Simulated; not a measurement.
# What r²SCAN and CCSD(T) cost for C5H4BNO

C5H4BNO (SMILES Bc1ncoc1C#C) has 12 atoms, and is taken here as neutral and with spin multiplicity 1. A run at the CCSD(T)/def2-SVP level (132 basis functions) finished in 31 s, on 2 threads of an Arm Neoverse V2. Every run below took under a minute.

Neighbour distances include: C–O 1.36 Å, C–N 1.29 to 1.40 Å, C–C 1.21 to 1.41 Å, B–C 1.53 Å. Single points, computed with an electronic-structure code. Each run used 2 threads of an Arm Neoverse V2.

| Method | Basis | Energy (hartree) | Correlation energy (hartree) | Wall time | Notes |
| --- | --- | --- | --- | --- | --- |
| MP2 | def2-TZVPP (304 functions) | −346.97682 | −1.28465 | 11 s | 8 frozen orbitals |
| CCSD(T) | def2-SVP (132 functions) | −346.43179 | −1.13392 | 31 s | 8 frozen orbitals |

No ratio is drawn from the two times, since the runs differ in settings.

Another geometry was used too. Neighbour distances include: C–O 1.34 to 1.35 Å, C–N 1.28 to 1.38 Å, C–C 1.20 to 1.40 Å, B–C 1.53 Å. Single point, computed with an electronic-structure code. Settings: def2-SVP (132 functions); no search from other starts. r²SCAN-D4 took 2.4 s on 2 threads of an Arm Neoverse V2. Result: energy −347.19885 hartree, HOMO–LUMO gap 3.47 eV.

The CCSD(T)/def2-SVP run was launched with `dft run input.yaml --threads 2 --pin off --max-ram 5220MiB --events-out events.jsonl --progress --plain --runs-dir runs`.

Each time is the wall time of a single run on a host shared with other jobs, which makes it rough. The program was a development build of December 2026, and later builds may differ in speed. Unless noted, its times include a search for a lower state from other starts. The results hold for the settings shown, and need not be converged.
